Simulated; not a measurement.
Timings for SiNH5ClF: PBE, CCSD(T) and more

SiNH5ClF has 9 atoms, and is taken here as neutral and with spin multiplicity 1. A run at the CCSD(T)/def2-TZVPP level (216 basis functions) took 70 s, on 4 threads of an Arm Neoverse V1.

Neighbour distances include: Si–Cl 2.04 Å, Si–N 1.74 Å, Si–H 1.48 Å, F–H 0.95 Å. No bond of normal length joins SiNH4Cl and HF, which come within 1.73 Å. The geometry need not be a minimum. Single points, computed with an electronic-structure code. Each one ran with 4 threads of an Arm Neoverse V1.

Method     Basis                       Energy (hartree)  Correlation energy (hartree)  HOMO–LUMO gap (eV)  Wall time  Notes
BLYP-D4    def2-TZVPP (216 functions)  −907.45410        –                             –                   1.6 s
PBE-D4     def2-TZVPP (216 functions)  −906.97935        –                             –                   1.6 s
B97M-V     def2-TZVPP (216 functions)  −907.23832        –                             –                   7.0 s
r²SCAN-D4  def2-TZVPP (216 functions)  −907.35227        –                             –                   3.2 s
HF         STO-3G (33 functions)       −894.89456        –                             –                   0.10 s
B3LYP-D4   def2-TZVPP (216 functions)  −907.53354        –                             –                   2.0 s
PBE0-D4    def2-TZVPP (216 functions)  −907.05119        –                             8.74                2.3 s
ωB97M-V    def2-TZVPP (216 functions)  −907.38158        –                             –                   6.5 s
PBE-QIDH   def2-TZVPP (216 functions)  −906.86418        –                             –                   3.9 s      12 frozen orbitals
MP2        def2-QZVPP (404 functions)  −906.32639        −0.87926                      –                   13 s       12 frozen orbitals
RPA@PBE    def2-TZVPP (216 functions)  −906.67550        −1.30736                      –                   3.7 s      12 frozen orbitals
CCSD(T)    def2-TZVPP (216 functions)  −906.29369        −0.87619                      –                   70 s       12 frozen orbitals

At the same numerical settings on the same kind of machine, PBE-QIDH/def2-TZVPP took about 2.4 times as long as PBE-D4/def2-TZVPP, RPA@PBE/def2-TZVPP about 2.3 times and CCSD(T)/def2-TZVPP about 44 times. No ratio to PBE-D4/def2-TZVPP is drawn for MP2/def2-QZVPP, since the runs differ in settings.

The CCSD(T)/def2-TZVPP run was launched with:
    dft run in.yaml --threads 4 --pin off --events-out ev --progress --plain --max-ram 9574MiB

Times are wall-clock times, each measured once on a shared host, where other jobs can slow it. The times of the program are those of a development build of December 2026. Unless noted, its times include a search for a lower state from other starts. The results hold for the settings shown, and need not be converged.
